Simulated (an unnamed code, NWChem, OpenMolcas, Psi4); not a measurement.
# AlSiNH6O: results and run times by method

AlSiNH6O (SMILES O[SiH2][NH][AlH2]) has 10 atoms, and is taken here as neutral and with spin multiplicity 1. A run at the CCSD(T)/def2-TZVPP level (230 basis functions) took 86 s in the unnamed code, on 2 threads of an AMD EPYC 7B13 (Zen 3).

Neighbour distances include: Si–O 1.65 Å, Si–N 1.71 Å, Al–N 1.78 Å, Si–H 1.49 Å. Single points, run with the unnamed code. Each one ran with 2 threads of an AMD EPYC 7B13 (Zen 3).

| Method | Basis | Energy (hartree) | Correlation energy (hartree) | HOMO–LUMO gap (eV) | Dipole (D) | Wall time | Notes |
| --- | --- | --- | --- | --- | --- | --- | --- |
| BLYP-D4 | def2-TZVPP (230 functions) | −665.66046 | – | 4.98 | – | 2.5 s |  |
| revPBE-D4 | def2-TZVPP (230 functions) | −665.53639 | – | 5.04 | – | 2.3 s |  |
| B97M-V | def2-TZVPP (230 functions) | −665.52427 | – | 5.48 | – | 9.5 s |  |
| r²SCAN-D4 | def2-TZVPP (230 functions) | −665.56097 | – | 5.65 | 1.38 | 6.0 s | also forces |
| HF | cc-pVTZ (212 functions) | −663.84099 | – | – | 1.32 | 3.2 s | also forces |
| HSE06-D4 | def2-TZVPP (230 functions) | −665.27984 | – | 6.32 | – | 4.1 s |  |
| PBE0-D4 | def2-TZVPP (230 functions) | −665.29956 | – | 7.09 | – | 3.6 s |  |
| r²SCAN0-D4 | def2-TZVPP (230 functions) | −665.53556 | – | 7.52 | – | 6.5 s |  |
| PBE-QIDH | def2-TZVPP (230 functions) | −665.10942 | – | – | – | 6.5 s | 12 frozen orbitals |
| MP2 | def2-QZVPP (434 functions) | −664.57985 | −0.70983 | – | – | 22 s | 12 frozen orbitals |
| RPA@PBE | def2-TZVPP (230 functions) | −664.90474 | −1.11235 | – | – | 6.0 s | 12 frozen orbitals |
| CCSD(T) | def2-TZVPP (230 functions) | −664.56687 | −0.72054 | – | – | 86 s | 12 frozen orbitals |

On like hardware and at like settings, PBE-QIDH/def2-TZVPP took about 2.7 times as long as BLYP-D4/def2-TZVPP, RPA@PBE/def2-TZVPP about 2.4 times and CCSD(T)/def2-TZVPP about 35 times. No ratio to BLYP-D4/def2-TZVPP is drawn for r²SCAN-D4/def2-TZVPP or MP2/def2-QZVPP, since the runs differ in settings.

Neighbour distances include: Si–O 1.65 Å, Si–N 1.71 Å, Al–N 1.78 Å, Si–H 1.49 Å. Single points, computed with Psi4 1.11. Settings: 6-31G* (76 functions).

| Method | Energy (hartree) | Correlation energy (hartree) | HOMO–LUMO gap (eV) | Dipole (D) | Hardware | Notes |
| --- | --- | --- | --- | --- | --- | --- |
| PBE | −665.08806 | – | 4.91 | 1.63 | 1 thread, Intel Xeon 6975P-C (Granite Rapids) |  |
| r²SCAN | −665.41740 | – | 5.60 | 1.61 | 1 thread, Intel Xeon 6975P-C (Granite Rapids) | also forces |
| HF | −663.70996 | – | 12.96 | 1.44 | 1 thread, Intel Xeon 6975P-C (Granite Rapids) | also forces |
| B3LYP | −665.58731 | – | 6.57 | 1.56 | 1 thread, Intel Xeon 6975P-C (Granite Rapids) | also forces |
| DSD-PBEP86 | −664.69392 | – | – | – | 1 thread, AMD EPYC 7R43 (Zen 3) | 12 frozen orbitals; density fitting for correlation |
| MP2 | −664.18092 | −0.47096 | – | – | 1 thread, Intel Xeon 6975P-C (Granite Rapids) | 12 frozen orbitals |
| MP3 | −664.20566 | −0.49570 | – | – | 1 thread, AMD EPYC 7R43 (Zen 3) | 12 frozen orbitals |
| CCSD(T) | −664.22906 | −0.51910 | – | – | 1 thread, Intel Xeon 6975P-C (Granite Rapids) | 12 frozen orbitals |

MP2 gives 91 % of the correlation energy of CCSD(T).

The geometry is the same as just above. Single points, run with OpenMolcas 26.06. Settings: 6-31G* (76 functions). Each one ran with 1 thread of an AMD EPYC 7R43 (Zen 3).

| Method | Energy (hartree) | Correlation energy (hartree) | HOMO–LUMO gap (eV) | Dipole (D) | Notes |
| --- | --- | --- | --- | --- | --- |
| PBE | −665.08806 | – | 4.91 | 1.63 | also forces |
| r²SCAN | −665.41744 | – | 5.60 | 1.61 | also forces |
| HF | −663.70996 | – | 12.96 | 1.44 | also forces |
| B3LYP | −665.58731 | – | 6.57 | 1.56 | also forces |
| B2PLYP | −665.15607 | – | – | – | 12 frozen orbitals |
| MP2 | −664.18092 | −0.47096 | – | – | 12 frozen orbitals |
| CCSD(T) | −664.22906 | −0.51910 | – | – | 12 frozen orbitals |

MP2 gives 91 % of the correlation energy of CCSD(T).

The geometry is the same as just above. Single points, computed with NWChem 7.3.0.

| Method | Basis | Energy (hartree) | Correlation energy (hartree) | HOMO–LUMO gap (eV) | Dipole (D) | Hardware | Notes |
| --- | --- | --- | --- | --- | --- | --- | --- |
| PBE | 6-31G* (76 functions) | −665.08806 | – | – | – | 1 thread, AMD EPYC 9R45 (Zen 5) | also forces |
| PBE0 | 6-31+G* (92 functions) | −665.16693 | – | 7.03 | 1.42 | 1 thread, Intel Xeon 6975P-C (Granite Rapids) | also forces |
| MP2 | 6-31G* (76 functions) | −664.18092 | −0.47096 | – | – | 1 thread, AMD EPYC 9R45 (Zen 5) | 12 frozen orbitals; also forces |
| CCSD(T) | 6-31G* (76 functions) | −664.22906 | −0.51910 | – | – | 1 thread, AMD EPYC 9R45 (Zen 5) | 12 frozen orbitals |

No ratio to PBE/6-31G* is drawn for PBE0/6-31+G*, MP2/6-31G* or CCSD(T)/6-31G*, since the runs differ in hardware or settings. MP2/6-31G* gives 91 % of the correlation energy of CCSD(T)/6-31G*.

The CCSD(T)/def2-TZVPP run was launched with `dft run in.yaml --threads 2 --pin off --events-out ev --progress --plain --max-ram 4352MiB`.

Times are wall-clock times, each measured once on a host shared with other jobs, which makes it rough. The unnamed code was a development build of December 2026, and later builds may differ in speed. Unless noted, its times include a search for a lower state from other starts. Results belong to these settings; their convergence is not shown here.
